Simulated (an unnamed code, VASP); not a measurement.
# BiBr3: PBEsol and r²SCAN

The system is a crystal of composition BiBr3. A relaxation of cell and atoms at the r²SCAN+rVV10 level (4 atoms, 6×6×6 k mesh) took 42 s in the unnamed code, on 2 threads of an Arm Neoverse V2.

Starting cell: 4 atoms, space group I4/mmm, edges of 5.402 Å, angles of 126.2°, 126.2° and 79.5°, 24.77 Å³ per atom. Relaxation of cell and atoms, run with the unnamed code. Further output: fields on a grid. Settings: plane waves to 500 eV with PAW; a 6×6×6 k mesh; no spin polarisation. r²SCAN+rVV10 took 42 s on 2 threads of an Arm Neoverse V2. Result: relaxed volume 25.52 Å³/atom, gap 0.73 eV.

The cell is the same as at the start above. Single point with forces and stress, computed with VASP 6.6.1. Settings: plane waves to 500 eV with PAW (Bi_d, Br); a 6×6×6 k mesh; no spin polarisation; PBEsol. Result: gap 0.49 eV, pressure 0.0 GPa.

The r²SCAN+rVV10 run was launched with `dft run input.yaml --threads 2 --pin off --max-ram 2211MiB --backend cpu --events-out ev --progress --plain --runs-dir out`.

Each time is the wall time of a single run on a shared host, where other jobs can slow it. The times of the unnamed code are those of a development build of December 2026. Gaps are read on the k mesh, which can miss the band edges. The results hold for the settings shown, and need not be converged.
